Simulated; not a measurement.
# What PBE and HSE06 cost for Zr7SiO16

The system is a supercell of composition Zr7SiO16 with a charge of −1 per cell. A run at the HSE06 level (24 atoms, 1×1×1 shifted k mesh) needed 15 s, on 8 threads of an Intel Xeon 6975P-C (Granite Rapids), building on an earlier run. Every run below took under a minute.

Cell: 24 atoms, edges of 7.511, 6.818 and 7.376 Å, angles of 63.8°, 65.7° and 61.7°, 12.02 Å³ per atom. Single points with forces, run with an electronic-structure code. Settings: a 1×1×1 shifted k mesh; spin-polarised; total moment held. Hardware for each run: 8 threads of an Intel Xeon 6975P-C (Granite Rapids).
- PBE (plane waves to 550 eV with PAW (an earlier set)): 2.0 s; gap 1.35 eV, largest force 0.018 eV/Å, net moment 1.00 μB
- r²SCAN (plane waves to 500 eV with PAW (an earlier set)): 4.5 s; gap 2.05 eV, largest force 0.583 eV/Å, net moment 1.00 μB
- HSE06 (plane waves to 420 eV with PAW (an earlier set); started from an earlier run; also populations, field gradients and analysis of states): 15 s; gap 2.71 eV, largest force 0.659 eV/Å, net moment 1.00 μB

No ratio to PBE is drawn for r²SCAN or HSE06, since the runs differ in settings.

The HSE06 run was launched with `dft run input.yaml --threads 8 --pin off --max-ram 18841MiB --backend cpu --events-out ev --progress --plain --runs-dir out`.

Each time is the wall time of a single run on a host shared with other jobs, which makes it rough. The program was a development build of December 2026, and later builds may differ in speed. With spin, its times can include a search for a lower state. Gaps lie between the cell's highest filled and lowest empty level on the k mesh. The 1×1×1 mesh is coarse, and a denser one would cost more. The results hold for the settings shown, and need not be converged.
